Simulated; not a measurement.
# C5H15CoO6: results and run times by method

C5H15CoO6 has 27 atoms, and is taken here with a charge of +3 and with spin multiplicity 2. A run at the HSE06-D4/def2-TZVP level (476 basis functions) finished in 19 s, on one NVIDIA H100 GPU and 2 threads of an AMD EPYC 7R13 (Zen 3), building on an earlier run. Every run below took under a minute.

Neighbour distances include: Co–O 1.83 to 1.97 Å, C–O 1.30 Å, C–C 1.40 to 1.49 Å, O–H 0.97 to 0.98 Å. Single points, run with an electronic-structure code. Settings: def2-TZVP (476 functions); unrestricted; no search from other starts; density fitting. Hardware for each run: one NVIDIA H100 GPU and 2 threads of an AMD EPYC 7R13 (Zen 3).

| Method | Energy (hartree) | Wall time | Notes |
| --- | --- | --- | --- |
| PBE-D4 | −2031.95700 | 9.0 s | started from an earlier run |
| r²SCAN-D4 | −2032.56840 | 24 s | started from an earlier run |
| HF | −2027.84110 | 15 s | started from an earlier run |
| HSE06-D4 | −2031.86949 | 19 s | started from an earlier run |
| PBE0-D4 | −2031.90757 | 23 s |  |
| ωB97M-V | −2032.52086 | 21 s | started from an earlier run |

No ratio to PBE-D4 is drawn for the higher levels, because of different settings or a start from an earlier run. ⟨S²⟩ of the unrestricted determinant reaches 2.12, against 0.75 for a pure spin state.

The HSE06-D4 run was launched with `dft run in.yaml --threads 2 --pin off --events-out ev --progress --plain --max-ram 32768MiB --backend cuda --devices 0, --max-vram 18GiB`.

Each time is the wall time of a single run on a shared host, where other jobs can slow it. Other jobs may have used the GPU too. The program was a development build of December 2026, and later builds may differ in speed. The results hold for the settings shown, and need not be converged.
